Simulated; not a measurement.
# How long does CCSD(T) take for C4H3B?

C4H3B has 8 atoms, and is taken here as neutral and with spin multiplicity 1. A run at the CCSD(T)/def2-TZVPP level (197 basis functions) finished in 4.4 min, on 2 threads of an Arm Neoverse V1. Every run below took under five minutes.

Neighbour distances: C–C 1.22 to 1.44 Å, B–C 1.44 to 1.46 Å, C–H 1.09 Å. Single points, run with an electronic-structure code. Settings: def2-TZVPP (197 functions). Each run used 2 threads of an Arm Neoverse V1.

| Method | Energy (hartree) | Correlation energy (hartree) | HOMO–LUMO gap (eV) | Wall time | Notes |
| --- | --- | --- | --- | --- | --- |
| PBE-D4 | −178.61742 | – | – | 24 s |  |
| r²SCAN-D4 | −178.74338 | – | – | 47 s |  |
| B3LYP-D4 | −178.88202 | – | – | 40 s |  |
| PBE0-D4 | −178.62758 | – | 1.74 | 32 s |  |
| ωB97M-V | −178.78736 | – | – | 2.0 min |  |
| CCSD(T) | −178.44642 | −0.73928 | – | 4.4 min | 5 frozen orbitals |

On like hardware and at like settings, r²SCAN-D4 took about 2.0 times as long as PBE-D4, ωB97M-V about 5.0 times and CCSD(T) about 11 times.

The CCSD(T) run was launched with `dft run in.yaml --threads 2 --pin off --events-out ev --progress --plain --max-ram 4352MiB`.

Each time is the wall time of a single run on a host shared with other jobs, which makes it rough. The times of the program are those of a development build of December 2026. Unless noted, its times include a search for a lower state from other starts. The results hold for the settings shown, and need not be converged.
